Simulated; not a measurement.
# Timings for PdP2H6: PBE, PBE0 and more

PdP2H6 has 9 atoms, and is taken here with a charge of +1 and with spin multiplicity 2. A run at the PBE0-D4/def2-TZVP level (150 basis functions) took 3.3 s, on 4 threads of an Arm Neoverse V1, building on an earlier run.

Neighbour distances: Pd–P 2.26 Å, P–H 1.42 Å. Single points, run with an electronic-structure code. Settings: def2-TZVP (150 functions); unrestricted; no search from other starts; core potential; started from an earlier run. Hardware for each run: 4 threads of an Arm Neoverse V1.
- PBE-D4: 2.5 s; energy −813.71500 hartree
- r²SCAN-D4: 5.0 s; energy −814.00863 hartree
- PBE0-D4: 3.3 s; energy −813.75078 hartree

No ratio to PBE-D4 is drawn for r²SCAN-D4 or PBE0-D4, because of a start from an earlier run.

The PBE0-D4 run was launched with `dft run in.yaml --threads 4 --pin off --events-out ev --progress --plain --max-ram 3916MiB`.

Times are wall-clock times, each measured once on a host shared with other jobs, which makes it rough. The program was a development build of December 2026, and later builds may differ in speed. Results belong to these settings; their convergence is not shown here.
